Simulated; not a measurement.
# Timings for C3H7NSSi: r²SCAN, CCSD(T) and more

C3H7NSSi (SMILES C[Si](C)(S)C#N) has 13 atoms, and is taken here as neutral and with spin multiplicity 1. A run at the CCSD(T)/def2-SVP level (127 basis functions) needed 7.2 s, on 2 threads of an Intel Xeon 6975P-C (Granite Rapids). Every run below took under ten seconds.

Neighbour distances include: Si–S 2.17 Å, Si–C 1.87 to 1.88 Å, C–N 1.16 Å, S–H 1.36 Å. Single points, computed with an electronic-structure code. Each run used 2 threads of an Intel Xeon 6975P-C (Granite Rapids).
- MP2 (def2-TZVPP, 306 functions; 14 frozen orbitals): 7.8 s; energy −859.73560 hartree, correlation energy −0.98721 hartree
- CCSD(T) (def2-SVP, 127 functions; 14 frozen orbitals): 7.2 s; energy −859.18948 hartree, correlation energy −0.88188 hartree

No cost ratio is given, since the runs differ in settings.

Another geometry was used too. Neighbour distances include: Si–S 2.17 Å, Si–C 1.87 to 1.90 Å, C–N 1.14 Å, S–H 1.33 Å. Single point, computed with an electronic-structure code. Settings: def2-SVP (127 functions); no search from other starts. r²SCAN-D4 took 1.3 s on 2 threads of an Intel Xeon 6975P-C (Granite Rapids). Result: energy −860.51608 hartree, HOMO–LUMO gap 5.45 eV.

The CCSD(T)/def2-SVP run was launched with `dft run input.yaml --threads 2 --pin off --max-ram 5220MiB --events-out events.jsonl --progress --plain --runs-dir runs`.

Each time is the wall time of a single run on a shared host, where other jobs can slow it. The times of the program are those of a development build of December 2026. Unless noted, its times include a search for a lower state from other starts. The results hold for the settings shown, and need not be converged.
